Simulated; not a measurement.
# Timings for C2H5KSi: PBE0 and CCSD(T)

C2H5KSi has 9 atoms, and is taken here as neutral and with spin multiplicity 1. A run at the CCSD(T)/def2-TZVP level (162 basis functions) took 35 s, on 2 threads of an Arm Neoverse V1. Every run below took under a minute.

Neighbour distances include: K–Si 3.13 Å, K–C 3.02 to 3.12 Å, Si–C 1.91 Å, C–C 1.36 Å. Single points, computed with an electronic-structure code. Hardware for each run: 2 threads of an Arm Neoverse V1.

| Method | Basis | Energy (hartree) | Correlation energy (hartree) | HOMO–LUMO gap (eV) | Dipole (D) | Wall time | Notes |
| --- | --- | --- | --- | --- | --- | --- | --- |
| PBE0 | def2-TZVPD (198 functions) | −968.24151 | – | 2.85 | 9.60 | 7.8 s | also forces |
| CCSD(T) | def2-TZVP (162 functions) | −967.41265 | −0.68824 | – | – | 35 s | 12 frozen orbitals |

No ratio is drawn from the two times, since the runs differ in settings.

The CCSD(T)/def2-TZVP run was launched with `dft run input.yaml --threads 2 --pin off --max-ram 4350MiB --events-out events.jsonl --progress --plain --runs-dir runs`.

Times are wall-clock times, each measured once on a shared host, where other jobs can slow it. The program was a development build of December 2026, and later builds may differ in speed. Unless noted, its times include a search for a lower state from other starts. The results hold for the settings shown, and need not be converged.
